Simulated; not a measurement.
# The cost of calculations on CH5AlSe2

CH5AlSe2 (SMILES [CH3][AlH-]1[Se][SeH+]1) has 9 atoms, and is taken here as neutral and with spin multiplicity 1. A run at the r²SCAN-D4/def2-SVP level (121 basis functions) needed 2.7 s, on 2 threads of an Intel Xeon Platinum 8488C (Sapphire Rapids). Every run below took under ten seconds.

Neighbour distances include: Se–Se 2.35 Å, Al–Se 2.38 to 2.63 Å, Al–C 1.98 Å, Se–H 1.46 Å. Single points, computed with an electronic-structure code. Each one ran with 2 threads of an Intel Xeon Platinum 8488C (Sapphire Rapids).
- r²SCAN-D4 (def2-SVP, 121 functions; no search from other starts): 2.7 s; energy −5085.95415 hartree
- HF (STO-3G, 55 functions): 0.84 s; energy −5026.52853 hartree

No cost ratio is given, since the runs differ in settings.

The r²SCAN-D4/def2-SVP run was launched with `dft run input.yaml --threads 2 --pin off --max-ram 4350MiB --events-out events.jsonl --progress --plain --runs-dir runs`.

Each time is the wall time of a single run on a host shared with other jobs, which makes it rough. The program was a development build of December 2026, and later builds may differ in speed. Unless noted, its times include a search for a lower state from other starts. Results belong to these settings; their convergence is not shown here.
